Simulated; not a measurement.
# Timings for C2H4FSi: HF and r²SCAN

C2H4FSi (SMILES C[C-]=[SiH]F) has 8 atoms, and is taken here with a charge of −1 and with spin multiplicity 1. A run at the r²SCAN-D4/def2-SVPD level (119 basis functions) needed 7.3 s, on 2 threads of an AMD EPYC (Zen 3).

Neighbour distances include: Si–F 1.69 Å, Si–C 1.72 Å, C–C 1.52 Å, Si–H 1.51 Å. Single points, computed with an electronic-structure code. Each run used 2 threads of an AMD EPYC (Zen 3).

| Method | Basis | Energy (hartree) | Wall time | Notes |
| --- | --- | --- | --- | --- |
| r²SCAN-D4 | def2-SVPD (119 functions) | −467.58186 | 7.3 s | no search from other starts |
| HF | STO-3G (28 functions) | −460.42367 | 1.0 s |  |

No ratio is drawn from the two times, since the runs differ in settings.

The r²SCAN-D4/def2-SVPD run was launched with `dft run input.yaml --threads 2 --pin off --max-ram 4350MiB --events-out events.jsonl --progress --plain --runs-dir runs`.

Times are wall-clock times, each measured once on a host shared with other jobs, which makes it rough. The program was a development build of December 2026, and later builds may differ in speed. Unless noted, its times include a search for a lower state from other starts. Results belong to these settings; their convergence is not shown here.
